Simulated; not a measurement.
Timings for Ag3Cd: PBE and r²SCAN

The system is a crystal of composition Ag3Cd. A relaxation of cell and atoms at the r²SCAN level (8 atoms, 6×6×8 k mesh) took 5.5 min, on 1 thread of an AMD EPYC 7R43 (Zen 3).

Starting cell: 8 atoms, space group P6_3/mmc, edges of 5.844, 5.844 and 4.868 Å, angles of 90°, 90° and 120°, 18.00 Å³ per atom. Relaxations of cell and atoms, run with an electronic-structure code. Settings: a 6×6×8 k mesh; no spin polarisation.

Method  Basis        Relaxed volume (Å³/atom)  Gap (eV)  Wall time  Hardware
PBE     PAW, 420 eV  18.52                     none      2.6 min    1 thread, Arm Neoverse V2
r²SCAN  PAW, 500 eV  17.89                     none      5.5 min    1 thread, AMD EPYC 7R43 (Zen 3)

No cost ratio is given, since the runs differ in hardware and settings.

The r²SCAN run was launched with:
    dft run input.yaml --threads 1 --pin off --max-ram 2560MiB --backend cpu --events-out ev --progress --plain --runs-dir out

Each time is the wall time of a single run on a host shared with other jobs, which makes it rough. The times of the program are those of a development build of December 2026. Results belong to these settings; their convergence is not shown here.
